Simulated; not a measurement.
C2H5NaSi: results and run times by method

C2H5NaSi has 9 atoms, and is taken here as neutral and with spin multiplicity 1. A run at the r²SCAN-D4/def2-SVP level (86 basis functions) took 2.1 s, on 2 threads of an Arm Neoverse V1. Every run below took under ten seconds.

Neighbour distances include: Na–Si 2.80 Å, Si–C 1.76 Å, Na–C 2.61 to 2.71 Å, C–C 1.50 Å. Single points, run with an electronic-structure code. Each one ran with 2 threads of an Arm Neoverse V1.

Method     Basis                    Energy (hartree)  Wall time  Notes
r²SCAN-D4  def2-SVP (86 functions)  −530.53690        2.1 s      no search from other starts
HF         STO-3G (33 functions)    −522.94106        0.14 s

No ratio is drawn from the two times, since the runs differ in settings.

The r²SCAN-D4/def2-SVP run was launched with:
    dft run input.yaml --threads 2 --pin off --max-ram 4350MiB --events-out events.jsonl --progress --plain --runs-dir runs

Each time is the wall time of a single run on a shared host, where other jobs can slow it. The times of the program are those of a development build of December 2026. Unless noted, its times include a search for a lower state from other starts. The results hold for the settings shown, and need not be converged.
